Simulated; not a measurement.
# How long does B3LYP take for CH6BO2?

CH6BO2 (SMILES CB(O)[OH2+]) has 10 atoms, and is taken here with a charge of +1 and with spin multiplicity 1. A geometry optimisation at the B3LYP-D4/def2-TZVP level (160 basis functions) finished in 2.0 min, on 1 thread of an Arm Neoverse V1. Every run below took under five minutes.

Neighbour distances at the start: B–O 1.33 to 1.51 Å, B–C 1.54 Å, O–H 0.98 to 0.99 Å, C–H 1.11 Å. Geometry optimisation, computed with an electronic-structure code. Settings: def2-TZVP (160 functions). B3LYP-D4 took 2.0 min on 1 thread of an Arm Neoverse V1. Result: energy −216.94216 hartree.

Neighbour distances at the start: B–O 1.31 to 1.47 Å, B–C 1.56 Å, O–H 0.96 to 0.97 Å, C–H 1.09 Å. Geometry optimisation, run with an electronic-structure code. Settings: def2-SVP (86 functions). PBE-D4 took 34 s on 1 thread of an Arm Neoverse V1. Result: energy −216.40658 hartree.

The B3LYP-D4/def2-TZVP run was launched with `dft run input.yaml --threads 1 --pin off --max-ram 2560MiB --backend cpu --events-out ev --progress --plain --runs-dir out`.

Times are wall-clock times, each measured once on a shared host, where other jobs can slow it. The program was a development build of December 2026, and later builds may differ in speed. Unless noted, its times include a search for a lower state from other starts. Results belong to these settings; their convergence is not shown here.
